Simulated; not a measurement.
# C3H5N3O at 3 levels of theory: results, times and hardware

C3H5N3O (SMILES OCn1cncn1) has 12 atoms, and is taken here as neutral and with spin multiplicity 1. A run at the CCSD(T)/def2-SVP level (123 basis functions) took 29 s, on 2 threads of an Arm Neoverse V1. Every run below took under a minute.

Neighbour distances include: C–O 1.39 Å, N–N 1.35 Å, C–N 1.33 to 1.46 Å, O–H 0.98 Å. Single points, run with an electronic-structure code. Each one ran with 2 threads of an Arm Neoverse V1.
- MP2 (def2-TZVPP, 287 functions; 7 frozen orbitals): 9.9 s; energy −356.15646 hartree, correlation energy −1.32510 hartree
- CCSD(T) (def2-SVP, 123 functions; 7 frozen orbitals): 29 s; energy −355.56537 hartree, correlation energy −1.14503 hartree

No cost ratio is given, since the runs differ in settings.

Another geometry was used too. Neighbour distances include: C–O 1.39 Å, N–N 1.34 Å, C–N 1.31 to 1.44 Å, O–H 0.97 Å. Single point, run with an electronic-structure code. Settings: def2-SVP (123 functions); no search from other starts. r²SCAN-D4 took 2.2 s on 2 threads of an Arm Neoverse V1. Result: energy −356.32611 hartree.

The CCSD(T)/def2-SVP run was launched with `dft run input.yaml --threads 2 --pin off --max-ram 4350MiB --events-out events.jsonl --progress --plain --runs-dir runs`.

Each time is the wall time of a single run on a host shared with other jobs, which makes it rough. The program was a development build of December 2026, and later builds may differ in speed. Unless noted, its times include a search for a lower state from other starts. The results hold for the settings shown, and need not be converged.
